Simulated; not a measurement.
# The cost of calculations on N4

N4 (SMILES N#N.N#[N+]) has 4 atoms, and is taken here with a charge of +1 and with spin multiplicity 2. A geometry optimisation at the B2PLYP/def2-TZVPP level (124 basis functions) took 44 s, on 2 threads of a virtual AMD Turin (Zen 5).

Neighbour distances at the start: N–N 1.09 Å. No bond of normal length joins N2 and N2, which come within 154.81 Å. Geometry optimisations, run with an electronic-structure code. Settings: def2-TZVPP (124 functions); unrestricted. Each one ran with 2 threads of a virtual AMD Turin (Zen 5).
- PBE-D4: 4.6 s; energy −218.43493 hartree
- r²SCAN-D4: 6.4 s; energy −218.54076 hartree
- B3LYP-D4: 6.2 s; energy −218.63744 hartree
- B2PLYP (4 frozen orbitals): 44 s; energy −218.48080 hartree

No ratio to PBE-D4 is drawn for r²SCAN-D4, B3LYP-D4 or B2PLYP, because of possibly different numbers of steps.

The B2PLYP run was launched with `dft run input.yaml --threads 2 --pin off --max-ram 5120MiB --backend cpu --events-out ev --progress --plain --runs-dir out`.

Each time is the wall time of a single run on a host shared with other jobs, which makes it rough. The times of the program are those of a development build of December 2026. Unless noted, its times include a search for a lower state from other starts. The results hold for the settings shown, and need not be converged.
